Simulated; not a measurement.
# Timings for BN3HCl: r²SCAN, PBE0 and more

BN3HCl (SMILES N#[N+][B-](=N)Cl) has 6 atoms, and is taken here as neutral and with spin multiplicity 1. A run at the PBE0/def2-TZVPD level (203 basis functions) took 5.1 s, on 1 thread of an Intel Xeon 6975P-C (Granite Rapids). Every run below took under ten seconds.

Neighbour distances: B–Cl 1.72 Å, N–N 1.12 Å, B–N 1.32 to 1.49 Å, N–H 1.00 Å. Single points, computed with an electronic-structure code. Each run used 1 thread of an Intel Xeon 6975P-C (Granite Rapids).
- r²SCAN-D4 (def2-SVP, 79 functions; no search from other starts): 0.99 s; energy −649.50857 hartree
- HF (STO-3G, 30 functions): 0.14 s; energy −640.71819 hartree

No ratio is drawn from the two times, since the runs differ in settings.

Another geometry was used too. Neighbour distances: B–Cl 1.78 Å, N–N 1.15 Å, B–N 1.42 to 1.43 Å, N–H 1.03 Å. Single point, computed with an electronic-structure code. Settings: def2-TZVPD (203 functions). PBE0 took 5.1 s on 1 thread of an Intel Xeon 6975P-C (Granite Rapids). Result: energy −649.58668 hartree.

The PBE0/def2-TZVPD run was launched with `dft run input.yaml --threads 1 --pin off --max-ram 2610MiB --events-out events.jsonl --progress --plain --runs-dir runs`.

Each time is the wall time of a single run on a shared host, where other jobs can slow it. The times of the program are those of a development build of December 2026. Unless noted, its times include a search for a lower state from other starts. The results hold for the settings shown, and need not be converged.
